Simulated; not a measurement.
# The cost of calculations on In2H4O2F2

In2H4O2F2 has 10 atoms, and is taken here as neutral and with spin multiplicity 1. A run at the r²SCAN-D4/def2-SVP level (128 basis functions) took 5.1 s, on 2 threads of an Intel Xeon at 2.5 GHz (Skylake/Cascade Lake). Every run below took under ten seconds.

Neighbour distances: In–F 1.99 to 2.09 Å, In–O 2.05 to 2.56 Å, In–H 1.64 Å, O–H 0.96 to 0.97 Å. Single points, run with an electronic-structure code. Each run used 2 threads of an Intel Xeon at 2.5 GHz (Skylake/Cascade Lake).

| Method | Basis | Energy (hartree) | HOMO–LUMO gap (eV) | Wall time | Notes |
| --- | --- | --- | --- | --- | --- |
| r²SCAN-D4 | def2-SVP (128 functions) | −732.67290 | 5.13 | 5.1 s | no search from other starts; core potential |
| HF | STO-3G (78 functions) | −11711.87991 | – | 4.2 s |  |

No cost ratio is given, since the runs differ in settings.

The r²SCAN-D4/def2-SVP run was launched with `dft run input.yaml --threads 2 --pin off --max-ram 6090MiB --events-out events.jsonl --progress --plain --runs-dir runs`.

Times are wall-clock times, each measured once on a host shared with other jobs, which makes it rough. The program was a development build of December 2026, and later builds may differ in speed. Unless noted, its times include a search for a lower state from other starts. The results hold for the settings shown, and need not be converged.
